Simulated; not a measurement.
# HgIn2Te4 at 2 levels of theory: results, times and hardware

The system is a crystal of composition HgIn2Te4. A relaxation of cell and atoms at the r²SCAN+rVV10 level (7 atoms, 6×6×6 k mesh) needed 2.4 min, on 2 threads of an AMD EPYC 7R13 (Zen 3). Every run below took under five minutes.

Starting cell: 7 atoms, space group R-3m, edges of 12.957 Å, angles of 19°, 28.82 Å³ per atom. Relaxation of cell and atoms, run with an electronic-structure code. Further output: fields on a grid. Settings: plane waves to 500 eV with PAW; a 6×6×6 k mesh; no spin polarisation. r²SCAN+rVV10 took 2.4 min on 2 threads of an AMD EPYC 7R13 (Zen 3). Result: relaxed volume 29.59 Å³/atom, no gap.

Starting cell: 14 atoms, space group P1, edges of 13.157, 13.051 and 26.230 Å, angles of 18.9°, 18.7° and 18.7°, 29.19 Å³ per atom. Relaxation of cell and atoms, run with an electronic-structure code. Settings: plane waves to 420 eV with PAW; a 6×6×2 k mesh; no spin polarisation. PBEsol took 3.8 min on one NVIDIA H100 GPU and 2 threads of an AMD EPYC 7R13 (Zen 3). Result: relaxed volume 29.54 Å³/atom, no gap.

The r²SCAN+rVV10 run was launched with `dft run input.yaml --threads 2 --pin off --max-ram 20275MiB --backend cpu --events-out ev --progress --plain --runs-dir out`.

Each time is the wall time of a single run on a host shared with other jobs, which makes it rough. Other jobs may have used the GPU too. The program was a development build of December 2026, and later builds may differ in speed. The results hold for the settings shown, and need not be converged.
